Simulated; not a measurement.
# CH6FKSi2: results and run times by method

CH6FKSi2 (SMILES C[SiH2][SiH](F)[K]) has 11 atoms, and is taken here as neutral and with spin multiplicity 1. A run at the r²SCAN-D4/def2-SVP level (118 basis functions) finished in 3.3 s, on 2 threads of an Arm Neoverse V1. Every run below took under ten seconds.

Neighbour distances include: K–Si 3.14 Å, Si–Si 2.29 Å, Si–F 1.68 Å, Si–C 1.90 Å. Single points, computed with an electronic-structure code. Each one ran with 2 threads of an Arm Neoverse V1.
- r²SCAN-D4 (def2-SVP, 118 functions; no search from other starts): 3.3 s; energy −1319.98876 hartree
- HF (STO-3G, 47 functions): 0.22 s; energy −1303.25718 hartree

No ratio is drawn from the two times, since the runs differ in settings.

The r²SCAN-D4/def2-SVP run was launched with `dft run input.yaml --threads 2 --pin off --max-ram 4350MiB --events-out events.jsonl --progress --plain --runs-dir runs`.

Each time is the wall time of a single run on a host shared with other jobs, which makes it rough. The times of the program are those of a development build of December 2026. Unless noted, its times include a search for a lower state from other starts. Results belong to these settings; their convergence is not shown here.
